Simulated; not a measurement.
# Timings for CHBGa: PBE, CCSDT(Q) and more

CHBGa has 4 atoms, and is taken here with a charge of +1 and with spin multiplicity 5, which need not be its ground state. A run at the CCSDT(Q)/cc-pVDZ level (60 basis functions) finished in 71 s, on 1 thread of an Intel Xeon at 2.5 GHz. Every run below took under five minutes.

Neighbour distances: Ga–C 1.92 Å, Ga–B 2.29 Å, B–C 1.41 Å, C–H 1.08 Å. Single points, computed with an electronic-structure code. Settings: cc-pVDZ (60 functions). Each run used 1 thread of an Intel Xeon at 2.5 GHz.

| Method | Energy (hartree) | Correlation energy (hartree) | Wall time | Notes |
| --- | --- | --- | --- | --- |
| PBE | −1987.45360 | – | 3.5 s | unrestricted |
| B97M-V | −1987.47761 | – | 16 s | unrestricted |
| r²SCAN | −1987.79504 | – | 8.5 s | unrestricted; also forces |
| HF | −1985.90239 | – | 7.0 s | unrestricted |
| B3LYP | −1987.88638 | – | 6.0 s | unrestricted |
| ωB97M-V | −1987.70211 | – | 22 s | unrestricted; also forces |
| ωB97X-V | −1987.62678 | – | 17 s | unrestricted |
| B2PLYP | −1987.34885 | – | 7.5 s | 16 frozen orbitals; unrestricted |
| MP2 | −1986.06932 | −0.17276 | 12 s | 16 frozen orbitals; restricted open-shell; also forces |
| RPA@PBE | −1986.20309 | −0.33083 | 9.5 s | 16 frozen orbitals; unrestricted |
| CCSD(T) | −1986.10394 | −0.20155 | 23 s | 16 frozen orbitals; unrestricted; also forces |
| CCSDT(Q) | −1986.10573 | −0.20333 | 71 s | 16 frozen orbitals; unrestricted |

No ratio to PBE is drawn for the higher levels, because of different settings or searches for a lower state. CCSDT(Q) lies 1.79 millihartree below CCSD(T). A busy host probably lengthened the run of HF.

The CCSDT(Q) run was launched with `dft run in.yaml --threads 1 --pin off --events-out ev --progress --plain --max-ram 2393MiB`.

Times are wall-clock times, each measured once on a shared host, where other jobs can slow it. The program was a development build of December 2026, and later builds may differ in speed. Unless noted, its times include a search for a lower state from other starts. The results hold for the settings shown, and need not be converged.
